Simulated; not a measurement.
# How long does r²SCAN take for LiMg2Au?

The system is a crystal of composition LiMg2Au. A relaxation of cell and atoms at the r²SCAN level (4 atoms, 12×12×12 k mesh) took 63 s, on 1 thread of an Arm Neoverse V1. Every run below took under five minutes.

Starting cell: 4 atoms, space group Fm-3m, edges of 4.610 Å, angles of 60°, 17.32 Å³ per atom. Relaxations of cell and atoms, computed with an electronic-structure code. Settings: a 12×12×12 k mesh; no spin polarisation. Each run used 1 thread of an Arm Neoverse V1.

| Method | Basis | Relaxed volume (Å³/atom) | Gap (eV) | Wall time |
| --- | --- | --- | --- | --- |
| PBE | PAW, 420 eV | 17.85 | none | 29 s |
| r²SCAN | PAW, 500 eV | 17.41 | none | 63 s |

No ratio is drawn from the two times, since the runs differ in settings.

The r²SCAN run was launched with `dft run input.yaml --threads 1 --pin off --max-ram 2560MiB --backend cpu --events-out ev --progress --plain --runs-dir out`.

Times are wall-clock times, each measured once on a host shared with other jobs, which makes it rough. The program was a development build of December 2026, and later builds may differ in speed. The results hold for the settings shown, and need not be converged.
